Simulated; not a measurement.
# How long does B3LYP take for Si4?

Si4 has 4 atoms, and is taken here with a charge of −1 and with spin multiplicity 4, which need not be its ground state. A geometry optimisation at the B3LYP-D4/def2-TZVPD level (172 basis functions) finished in 30 s, on 4 threads of an Arm Neoverse V1.

Neighbour distances at the start: Si–Si 2.32 to 2.36 Å. Geometry optimisation, computed with an electronic-structure code. Settings: def2-TZVPD (172 functions); unrestricted; no search from other starts. B3LYP-D4 took 30 s on 4 threads of an Arm Neoverse V1. Result: energy −1158.02585 hartree.

The geometry is the same as at the start above. Single point, computed with an electronic-structure code. Settings: 6-31G (52 functions); restricted open-shell; no search from other starts. HSE06 took 2.9 s on 4 threads of an Arm Neoverse V1. Result: energy −1157.23747 hartree.

The B3LYP-D4/def2-TZVPD run was launched with `dft run in.yaml --threads 4 --pin off --events-out ev --progress --plain --max-ram 3916MiB`.

Each time is the wall time of a single run on a host shared with other jobs, which makes it rough. The program was a development build of December 2026, and later builds may differ in speed. The results hold for the settings shown, and need not be converged.
